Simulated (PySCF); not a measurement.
# The cost of calculations on C14H10

C14H10 (SMILES c1ccc2c(c1)ccc1ccccc12) has 24 atoms, and is taken here as neutral and with spin multiplicity 1. An NMR calculation at the PBE0/pcSseg-2 level (644 basis functions) finished in 70 s in PySCF, on 2 threads of an Arm Neoverse V1. Every run below took under five minutes.

Neighbour distances: C–C 1.36 to 1.45 Å, C–H 1.09 Å. NMR calculations, computed with PySCF 2.14.0 (with in-house routines). Settings: pcSseg-2 (644 functions); density fitting. Each one ran with 2 threads of an Arm Neoverse V1.

| Method | Mean C shielding (ppm) | Mean H shielding (ppm) | HOMO–LUMO gap (eV) | Wall time |
| --- | --- | --- | --- | --- |
| KT3 | 56.0 | 23.43 | 3.43 | 43 s |
| PBE0 | 47.0 | 23.00 | 5.02 | 70 s |

No cost ratio is given, since the runs differ in settings.

Times are wall-clock times, each measured once on a shared host, where other jobs can slow it. The results hold for the settings shown, and need not be converged.
